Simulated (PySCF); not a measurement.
# What HF and ωB97X cost for C8H7N

C8H7N has 16 atoms, and is taken here with a charge of +1 and with spin multiplicity 2. A run at the ωB97X-D3(BJ)/ma-def2-SVP level (197 basis functions) needed 2.5 min in PySCF, on 1 thread of an Intel Xeon at 2.7 GHz. Every run below took under five minutes.

Neighbour distances: C–N 1.16 Å, C–C 1.39 to 1.50 Å, C–H 1.09 to 1.10 Å. Single points, computed with PySCF 2.14.0 (with in-house routines). Settings: ma-def2-SVP (197 functions); unrestricted; density fitting. Each one ran with 1 thread of an Intel Xeon at 2.7 GHz.

| Method | Energy (hartree) | Wall time |
| --- | --- | --- |
| HF | −360.89868 | 53 s |
| ωB97X-D3(BJ) | −363.36635 | 2.5 min |

With matching settings and hardware, ωB97X-D3(BJ) took about 2.8 times as long as HF.

Each time is the wall time of a single run on a host shared with other jobs, which makes it rough. The results hold for the settings shown, and need not be converged.
